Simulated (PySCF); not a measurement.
The cost of calculations on C2H8BNO

C2H8BNO (SMILES [NH3+][BH-]1CCO1) has 13 atoms, and is taken here as neutral and with spin multiplicity 1. An NMR calculation at the B3LYP/pcSseg-2 level (292 basis functions) needed 34 s in PySCF, on 1 thread of an Arm Neoverse V1. Every run below took under a minute.

Neighbour distances include: C–O 1.42 Å, B–O 1.45 Å, B–N 1.66 Å, C–C 1.54 Å. NMR calculations, computed with PySCF 2.14.0 (with in-house routines). Settings: pcSseg-2 (292 functions); density fitting. Each run used 1 thread of an Arm Neoverse V1.

Method    Mean C shielding (ppm)  Mean H shielding (ppm)  HOMO–LUMO gap (eV)  Wall time
KT3       136.2                   28.43                   3.95                51 s
PBE       134.4                   28.27                   3.98                52 s
B3LYP     135.3                   28.55                   5.62                34 s
PBE0      141.6                   28.42                   6.18                34 s
mPW1PW91  141.0                   28.48                   6.19                34 s

With matching settings and hardware, PBE0 took about 0.65 times as long as PBE. A ratio under one can come from fewer iterations or a quieter host.

Times are wall-clock times, each measured once on a host shared with other jobs, which makes it rough. The results hold for the settings shown, and need not be converged.
